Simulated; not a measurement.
# NiP2H6: results and run times by method

NiP2H6 has 9 atoms, and is taken here with a charge of −1 and with spin multiplicity 2. A run at the PBE0-D4/def2-TZVPD level (188 basis functions) finished in 19 s, on 4 threads of an Arm Neoverse V1, building on an earlier run. Every run below took under a minute.

Neighbour distances: Ni–P 2.06 Å, P–H 1.43 to 1.44 Å. Single points, run with an electronic-structure code. Settings: def2-TZVPD (188 functions); unrestricted; no search from other starts; started from an earlier run. Hardware for each run: 4 threads of an Arm Neoverse V1.

| Method | Energy (hartree) | Wall time |
| --- | --- | --- |
| PBE-D4 | −2194.12736 | 11 s |
| r²SCAN-D4 | −2194.59832 | 27 s |
| PBE0-D4 | −2194.14175 | 19 s |

No ratio to PBE-D4 is drawn for r²SCAN-D4 or PBE0-D4, because of a start from an earlier run. The highest filled level lies above zero in at least one run, where the extra charge is then held only by the finite basis.

The PBE0-D4 run was launched with `dft run in.yaml --threads 4 --pin off --events-out ev --progress --plain --max-ram 3916MiB`.

Times are wall-clock times, each measured once on a host shared with other jobs, which makes it rough. The times of the program are those of a development build of December 2026. The results hold for the settings shown, and need not be converged.
